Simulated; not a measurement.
# CInOSi: results and run times by method

CInOSi has 4 atoms, and is taken here as neutral and with spin multiplicity 2. A run at the CCSD(T)/def2-SVP level (72 basis functions) finished in 13 s, on 1 thread of an Intel Xeon 6975P-C (Granite Rapids). Every run below took under a minute.

Neighbour distances include: In–Si 3.14 Å, In–C 2.31 Å, Si–O 1.98 Å, Si–C 1.95 Å. Single points, computed with an electronic-structure code. Settings: unrestricted; core potential. Each run used 1 thread of an Intel Xeon 6975P-C (Granite Rapids).

| Method | Basis | Energy (hartree) | Correlation energy (hartree) | Wall time | Notes |
| --- | --- | --- | --- | --- | --- |
| MP2 | def2-TZVPP (154 functions) | −591.57342 | −0.74212 | 27 s | 11 frozen orbitals |
| CCSD(T) | def2-SVP (72 functions) | −591.08610 | −0.50410 | 13 s | 11 frozen orbitals |

No ratio is drawn from the two times, since the runs differ in settings.

The CCSD(T)/def2-SVP run was launched with `dft run input.yaml --threads 1 --pin off --max-ram 2610MiB --events-out events.jsonl --progress --plain --runs-dir runs`.

Each time is the wall time of a single run on a host shared with other jobs, which makes it rough. The program was a development build of December 2026, and later builds may differ in speed. Unless noted, its times include a search for a lower state from other starts. The results hold for the settings shown, and need not be converged.
